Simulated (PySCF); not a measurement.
# How long does PBE0 take for C5H9Br?

C5H9Br (SMILES C=CCCCBr) has 15 atoms, and is taken here as neutral and with spin multiplicity 1. A TDDFT calculation at the PBE0/def2-SVPD level (213 basis functions) needed 43 s in PySCF, on 1 thread of an Arm Neoverse V2. Every run below took under a minute.

Neighbour distances: C–Br 1.96 Å, C–C 1.32 to 1.53 Å, C–H 1.08 to 1.09 Å. TDDFT calculation with polarisability, run with PySCF 2.14.0 (with in-house routines). Settings: def2-SVPD (213 functions); density fitting. PBE0 (6 singlets and 2 triplets) took 43 s on 1 thread of an Arm Neoverse V2. Result: lowest singlet excitation 6.08 eV, HOMO–LUMO gap 7.31 eV.

Another geometry was used too. Neighbour distances: C–Br 1.95 Å, C–C 1.32 to 1.53 Å, C–H 1.08 to 1.09 Å. NMR calculation with fields on a grid, computed with PySCF 2.14.0 (with in-house routines). Settings: pcSseg-1 (171 functions); density fitting. KT2 took 36 s on 1 thread of an Arm Neoverse V1. Result: mean C shielding 111.9 ppm, mean H shielding 27.96 ppm, HOMO–LUMO gap 5.48 eV.

Times are wall-clock times, each measured once on a shared host, where other jobs can slow it. The results hold for the settings shown, and need not be converged.
